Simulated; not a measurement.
How long does r²SCAN take for La35O54?

The system is a supercell of composition La35O54. A run at the r²SCAN level (89 atoms, 1×1×1 k mesh) finished in 7.7 s, on one NVIDIA H100 GPU and 4 threads of an AMD EPYC 7R13 (Zen 3). Every run below took under ten seconds.

Cell: 89 atoms, edges of 11.822, 11.822 and 12.376 Å, angles of 90°, 90° and 120°, 16.83 Å³ per atom. Single points with forces, computed with an electronic-structure code. Settings: a 1×1×1 k mesh; spin-polarised; total moment held. Each run used one NVIDIA H100 GPU and 4 threads of an AMD EPYC 7R13 (Zen 3).

Method  Basis                         Gap (eV)  Largest force (eV/Å)  Net moment (μB)  Wall time  Notes
PBE     PAW (an earlier set), 420 eV  0.10      0.006                 1.00             6.5 s      started from an earlier run
r²SCAN  PAW (an earlier set), 500 eV  0.13      0.107                 1.00             7.7 s

No cost ratio is given, since the runs differ in settings.

Times are wall-clock times, each measured once on a host shared with other jobs, which makes it rough. Other jobs may have used the GPU too. The times of the program are those of a development build of December 2026. With spin, its times can include a search for a lower state. Gaps lie between the cell's highest filled and lowest empty level on the k mesh. Results belong to these settings; their convergence is not shown here.
